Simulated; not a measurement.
# GeSiHO at 13 levels of theory: results, times and hardware

GeSiHO has 4 atoms, and is taken here with a charge of +1 and with spin multiplicity 5, which need not be its ground state. A run at the CCSDT(Q)/cc-pVDZ level (64 basis functions) finished in 88 s, on 1 thread of an Arm Neoverse V2. Every run below took under five minutes.

Neighbour distances: Ge–Si 2.40 Å, Si–O 1.65 Å, O–H 0.96 Å. Single points, run with an electronic-structure code. Settings: unrestricted. Each one ran with 1 thread of an Arm Neoverse V2.

| Method | Basis | Energy (hartree) | Correlation energy (hartree) | Wall time | Notes |
| --- | --- | --- | --- | --- | --- |
| BLYP | cc-pVDZ (64 functions) | −2441.92187 | – | 6.0 s |  |
| PBE | cc-pVDZ (64 functions) | −2441.33483 | – | 6.0 s |  |
| B97M-V | cc-pVDZ (64 functions) | −2441.37538 | – | 9.5 s |  |
| r²SCAN | cc-pVDZ (64 functions) | −2441.80119 | – | 10 s |  |
| HF | cc-pVDZ (64 functions) | −2439.36282 | – | 4.4 s |  |
| B3LYP | cc-pVDZ (64 functions) | −2441.92508 | – | 2.9 s |  |
| PBE0 | cc-pVDZ (64 functions) | −2441.40774 | – | 3.1 s |  |
| ωB97M-V | cc-pVDZ (64 functions) | −2441.70923 | – | 15 s |  |
| B2PLYP | cc-pVDZ (64 functions) | −2441.26512 | – | 7.0 s | 20 frozen orbitals |
| MP2 | STO-3G (33 functions) | −2411.55835 | −0.08046 | 1.4 s | 20 frozen orbitals |
| RPA@PBE | cc-pVDZ (64 functions) | −2439.81451 | −0.49940 | 9.5 s | 20 frozen orbitals |
| CCSD(T) | cc-pVDZ (64 functions) | −2439.68488 | −0.32206 | 25 s | 20 frozen orbitals |
| CCSDT(Q) | cc-pVDZ (64 functions) | −2439.68788 | −0.32506 | 88 s | 20 frozen orbitals |

No ratio to PBE/cc-pVDZ is drawn for the higher levels, because of different settings or searches for a lower state. CCSDT(Q)/cc-pVDZ lies 3.00 millihartree below CCSD(T)/cc-pVDZ.

The CCSDT(Q)/cc-pVDZ run was launched with `dft run in.yaml --threads 1 --pin off --events-out ev --progress --plain --max-ram 2393MiB`.

Each time is the wall time of a single run on a shared host, where other jobs can slow it. The program was a development build of December 2026, and later builds may differ in speed. Unless noted, its times include a search for a lower state from other starts. The results hold for the settings shown, and need not be converged.
